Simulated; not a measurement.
# The cost of calculations on C2FLiS

C2FLiS has 5 atoms, and is taken here as neutral and with spin multiplicity 3, which need not be its ground state. A run at the r²SCAN-D4/def2-SVP level (69 basis functions) needed 3.9 s, on 1 thread of an Arm Neoverse V1. Every run below took under ten seconds.

Neighbour distances include: C–S 1.73 Å, Li–S 2.48 Å, C–F 1.35 Å, C–C 1.33 Å. Single points, computed with an electronic-structure code. Settings: unrestricted. Each run used 1 thread of an Arm Neoverse V1.
- r²SCAN-D4 (def2-SVP, 69 functions; no search from other starts): 3.9 s; energy −581.27728 hartree
- HF (STO-3G, 29 functions): 0.54 s; energy −573.28942 hartree

No ratio is drawn from the two times, since the runs differ in settings. ⟨S²⟩ of the unrestricted determinant reaches 2.25, against 2.00 for a pure spin state.

The r²SCAN-D4/def2-SVP run was launched with `dft run input.yaml --threads 1 --pin off --max-ram 2610MiB --events-out events.jsonl --progress --plain --runs-dir runs`.

Each time is the wall time of a single run on a host shared with other jobs, which makes it rough. The program was a development build of December 2026, and later builds may differ in speed. Unless noted, its times include a search for a lower state from other starts. The results hold for the settings shown, and need not be converged.
